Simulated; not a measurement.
# What PBE and CCSD(T) cost for In3Sb2

In3Sb2 has 5 atoms, and is taken here with a charge of +1 and with spin multiplicity 1. A run at the CCSD(T)/def2-SVP level (130 basis functions) took 60 s, on 4 threads of an Arm Neoverse V1, building on an earlier run.

Neighbour distances: Sb–Sb 2.69 Å, In–Sb 3.16 to 3.31 Å, In–In 3.09 Å. Single points, run with an electronic-structure code. Settings: no search from other starts; core potential; started from an earlier run. Each one ran with 4 threads of an Arm Neoverse V1.

| Method | Basis | Energy (hartree) | Correlation energy (hartree) | HOMO–LUMO gap (eV) | Wall time | Notes |
| --- | --- | --- | --- | --- | --- | --- |
| PBE-D4 | def2-TZVP (250 functions) | −1050.89632 | – | 0.85 | 5.5 s | also forces |
| revPBE-D4 | def2-TZVP (250 functions) | −1051.14633 | – | 0.86 | 4.7 s |  |
| r²SCAN-D4 | def2-TZVP (250 functions) | −1051.26004 | – | 0.97 | 11 s |  |
| B3LYP-D4 | def2-TZVP (250 functions) | −1051.24926 | – | 1.83 | 11 s |  |
| PBE0-D4 | def2-TZVP (250 functions) | −1050.89021 | – | 2.14 | 12 s |  |
| PBE-QIDH | def2-TZVP (250 functions) | −1049.85296 | – | – | 17 s | 20 frozen orbitals |
| MP2 | def2-TZVP (250 functions) | −1047.61426 | −1.52095 | – | 14 s | 20 frozen orbitals |
| CCSD(T) | def2-SVP (130 functions) | −1046.56643 | −0.50020 | – | 60 s | 20 frozen orbitals |

No ratio to PBE-D4/def2-TZVP is drawn for the higher levels, since the runs differ in settings.

The CCSD(T)/def2-SVP run was launched with `dft run in.yaml --threads 4 --pin off --events-out ev --progress --plain --max-ram 4787MiB`.

Times are wall-clock times, each measured once on a host shared with other jobs, which makes it rough. The program was a development build of December 2026, and later builds may differ in speed. Results belong to these settings; their convergence is not shown here.
